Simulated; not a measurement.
# What r²SCAN and CCSD(T) cost for C2H8Ge2Si

C2H8Ge2Si (SMILES C#C[SiH2][GeH2][GeH3]) has 13 atoms, and is taken here as neutral and with spin multiplicity 1. A run at the CCSD(T)/def2-SVP level (150 basis functions) took 2.0 min, on 2 threads of an AMD EPYC (Zen 3). Every run below took under five minutes.

Neighbour distances include: Ge–Ge 2.45 Å, Ge–Si 2.40 Å, Si–C 1.84 Å, C–C 1.22 Å. Single points, run with an electronic-structure code. Hardware for each run: 2 threads of an AMD EPYC (Zen 3).

| Method | Basis | Energy (hartree) | Correlation energy (hartree) | Wall time | Notes |
| --- | --- | --- | --- | --- | --- |
| MP2 | def2-TZVPP (312 functions) | −4521.00005 | −0.94901 | 42 s | 25 frozen orbitals |
| CCSD(T) | def2-SVP (150 functions) | −4520.22527 | −0.89425 | 2.0 min | 25 frozen orbitals |

No ratio is drawn from the two times, since the runs differ in settings.

Another geometry was used too. Neighbour distances include: Ge–Ge 2.38 Å, Ge–Si 2.36 Å, Si–C 1.85 Å, C–C 1.20 Å. Single point, run with an electronic-structure code. Settings: def2-SVP (150 functions); no search from other starts. r²SCAN-D4 took 5.4 s on 2 threads of an AMD EPYC (Zen 3). Result: energy −4523.69796 hartree, HOMO–LUMO gap 6.03 eV.

The CCSD(T)/def2-SVP run was launched with `dft run input.yaml --threads 2 --pin off --max-ram 5220MiB --events-out events.jsonl --progress --plain --runs-dir runs`.

Times are wall-clock times, each measured once on a host shared with other jobs, which makes it rough. The times of the program are those of a development build of December 2026. Unless noted, its times include a search for a lower state from other starts. The results hold for the settings shown, and need not be converged.
